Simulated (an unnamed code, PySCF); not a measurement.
C7H14 at 4 levels of theory: results, times and hardware

C7H14 (SMILES CCC1CCC1C) has 21 atoms, and is taken here as neutral and with spin multiplicity 1. A TDDFT calculation at the B3LYP/def2-SVPD level (252 basis functions) took 30 s in PySCF, on 1 thread of an Intel Xeon 6975P-C (Granite Rapids).

Neighbour distances: C–C 1.52 to 1.54 Å, C–H 1.09 Å. TDDFT calculations with polarisability, computed with PySCF 2.14.0 (with in-house routines). Settings: density fitting. Each one ran with 1 thread of an Intel Xeon 6975P-C (Granite Rapids).

Method  Basis                      Lowest singlet excitation (eV)  HOMO–LUMO gap (eV)  Wall time  Notes
LDA     cc-pVDZ (168 functions)    7.60                            7.55                15 s       1 singlet and 5 triplets
B3LYP   def2-SVPD (252 functions)  7.52                            8.39                30 s       6 singlets
PBE0    def2-SVPD (252 functions)  7.78                            8.87                37 s       6 singlets and 2 triplets

No ratio to LDA/cc-pVDZ is drawn for B3LYP/def2-SVPD or PBE0/def2-SVPD, since the runs differ in settings.

Another geometry was used too. Neighbour distances: C–C 1.52 to 1.55 Å, C–H 1.09 Å. Single point, computed with the unnamed code. Settings: def2-SVP (168 functions); no search from other starts. r²SCAN-D4 result: energy −274.77676 hartree.

The r²SCAN-D4/def2-SVP run was launched with:
    dft run input.yaml --threads 4 --pin off --max-ram 8700MiB --events-out events.jsonl --progress --plain --runs-dir runs

Each time is the wall time of a single run on a shared host, where other jobs can slow it. The unnamed code was a development build of December 2026. Results belong to these settings; their convergence is not shown here.
